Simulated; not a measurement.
What PBE and RPA@PBE cost for C12H15CrO6

C12H15CrO6 has 34 atoms, and is taken here as neutral and with spin multiplicity 4, which need not be its ground state. A run at the RPA@PBE/def2-SVP level (358 basis functions) took 7.0 s, on one NVIDIA H100 GPU and 2 threads of an AMD EPYC 7R13 (Zen 3), building on an earlier run. Every run below took under ten seconds.

Neighbour distances: Cr–O 1.96 Å, C–O 1.28 Å, C–C 1.40 to 1.51 Å, C–H 1.10 to 1.12 Å. Single points, computed with an electronic-structure code. Settings: unrestricted; no search from other starts. Hardware for each run: one NVIDIA H100 GPU and 2 threads of an AMD EPYC 7R13 (Zen 3).

Method        Basis                     Energy (hartree)  Correlation energy (hartree)  Dipole (D)  Wall time  Notes
PBE-D4        def2-SVP (358 functions)  −1960.27025       –                             –           4.3 s      started from an earlier run
r²SCAN+rVV10  cc-pVDZ (370 functions)   −1961.71128       –                             1.81        9.0 s      also forces
HF            6-31G (219 functions)     −1955.37172       –                             –           2.4 s
B3LYP-D4      6-31G (219 functions)     −1962.06612       –                             –           3.7 s
PBE0-D4       def2-SVP (358 functions)  −1960.29519       –                             –           5.0 s      started from an earlier run
MP2           def2-SVP (358 functions)  −1957.92680       −2.93523                      –           5.0 s      23 frozen orbitals; started from an earlier run
RPA@PBE       def2-SVP (358 functions)  −1959.37247       −4.69594                      –           7.0 s      23 frozen orbitals; started from an earlier run

No ratio to PBE-D4/def2-SVP is drawn for the higher levels, because of different settings or a start from an earlier run.

The RPA@PBE/def2-SVP run was launched with:
    dft run in.yaml --threads 2 --pin off --events-out ev --progress --plain --max-ram 22528MiB --backend cuda --devices 0, --max-vram 18GiB

Times are wall-clock times, each measured once on a shared host, where other jobs can slow it. Other jobs may have used the GPU too. The program was a development build of December 2026, and later builds may differ in speed. The results hold for the settings shown, and need not be converged.
